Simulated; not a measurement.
# How long does CCSD(T) take for Si2NH6OF?

Si2NH6OF (SMILES N[SiH](F)O[SiH3]) has 11 atoms, and is taken here as neutral and with spin multiplicity 1. A run at the CCSD(T)/def2-SVP level (108 basis functions) finished in 9.9 s, on 2 threads of an Arm Neoverse V1. Every run below took under a minute.

Neighbour distances include: Si–F 1.62 Å, Si–O 1.64 to 1.67 Å, Si–N 1.71 Å, Si–H 1.48 to 1.49 Å. Single points, run with an electronic-structure code. Each run used 2 threads of an Arm Neoverse V1.
- PBE0 (def2-TZVPD, 257 functions; also forces): 11 s; energy −812.24126 hartree, HOMO–LUMO gap 7.92 eV, dipole 2.35 D
- MP2 (def2-TZVPP, 261 functions; 13 frozen orbitals): 6.6 s; energy −811.39308 hartree, correlation energy −0.94315 hartree
- CCSD(T) (def2-SVP, 108 functions; 13 frozen orbitals): 9.9 s; energy −810.72544 hartree, correlation energy −0.79242 hartree

No ratio to PBE0/def2-TZVPD is drawn for MP2/def2-TZVPP or CCSD(T)/def2-SVP, since the runs differ in settings.

Another geometry was used too. Neighbour distances include: Si–F 1.61 Å, Si–O 1.61 to 1.62 Å, Si–N 1.71 Å, Si–H 1.45 to 1.46 Å. Single point, computed with an electronic-structure code. Settings: def2-SVP (108 functions); no search from other starts. r²SCAN-D4 took 2.3 s on 2 threads of an Arm Neoverse V1. Result: energy −812.05372 hartree.

The CCSD(T)/def2-SVP run was launched with `dft run input.yaml --threads 2 --pin off --max-ram 4350MiB --events-out events.jsonl --progress --plain --runs-dir runs`.

Each time is the wall time of a single run on a host shared with other jobs, which makes it rough. The program was a development build of December 2026, and later builds may differ in speed. Unless noted, its times include a search for a lower state from other starts. The results hold for the settings shown, and need not be converged.
